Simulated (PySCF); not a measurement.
# How long does PBE0 take for CH11ClSi4?

CH11ClSi4 (SMILES [SiH3][SiH2][SiH2][SiH2]CCl) has 17 atoms, and is taken here as neutral and with spin multiplicity 1. An NMR calculation at the PBE0/pcSseg-1 level (192 basis functions) took 32 s in PySCF, on 1 thread of an Arm Neoverse V1. Every run below took under a minute.

Neighbour distances include: Si–Si 2.32 to 2.33 Å, C–Cl 1.79 Å, Si–C 1.92 Å, Si–H 1.46 to 1.48 Å. NMR calculations, run with PySCF 2.14.0 (with in-house routines). Settings: density fitting. Each run used 1 thread of an Arm Neoverse V1.

| Method | Basis | Mean C shielding (ppm) | Mean H shielding (ppm) | HOMO–LUMO gap (eV) | Wall time | Notes |
| --- | --- | --- | --- | --- | --- | --- |
| CAM-B3LYP | pcSseg-1 (192 functions) | 152.7 | 28.29 | 9.71 | 40 s |  |
| PBE0 | pcSseg-1 (192 functions) | 154.1 | 28.11 | 7.32 | 32 s | also field gradients |
| X3LYP | ANO-RCC-VDZP (159 functions) | 151.6 | 28.18 | 7.06 | 47 s | continuum solvent, chloroform; also field gradients |

No ratio to CAM-B3LYP/pcSseg-1 is drawn for PBE0/pcSseg-1 or X3LYP/ANO-RCC-VDZP, since the runs differ in settings.

Each time is the wall time of a single run on a host shared with other jobs, which makes it rough. Results belong to these settings; their convergence is not shown here.
